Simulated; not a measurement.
# How long does PBE0 take for BSiNH5ClF2?

BSiNH5ClF2 has 11 atoms, and is taken here as neutral and with spin multiplicity 1. A geometry optimisation at the PBE0-D4/def2-SVP level (117 basis functions) needed 51 s, on 4 threads of an Arm Neoverse V1. Every run below took under a minute.

Neighbour distances at the start include: B–Cl 1.75 Å, Si–N 1.74 Å, B–F 1.31 to 1.32 Å, Si–H 1.49 to 1.50 Å. No bond of normal length joins BClF2 and SiNH5, which come within 2.13 Å. Geometry optimisation, run with an electronic-structure code. Settings: def2-SVP (117 functions). PBE0-D4 took 51 s on 4 threads of an Arm Neoverse V1. Result: energy −1031.19069 hartree, dipole 5.92 D.

Neighbour distances at the start include: B–Cl 1.83 Å, Si–N 1.77 Å, B–F 1.32 to 1.33 Å, Si–H 1.50 Å. No bond of normal length joins BClF2 and SiNH5, which come within 2.58 Å. Geometry optimisation, run with an electronic-structure code. Settings: def2-SVP (117 functions). BLYP-D4 took 12 s on 4 threads of an Intel Xeon 6975P-C (Granite Rapids). Result: energy −1031.68844 hartree, dipole 5.76 D.

The PBE0-D4 run was launched with `dft run input.yaml --threads 4 --pin off --max-ram 5120MiB --backend cpu --events-out ev --progress --plain --runs-dir out`.

Each time is the wall time of a single run on a host shared with other jobs, which makes it rough. The program was a development build of December 2026, and later builds may differ in speed. Unless noted, its times include a search for a lower state from other starts. The results hold for the settings shown, and need not be converged.
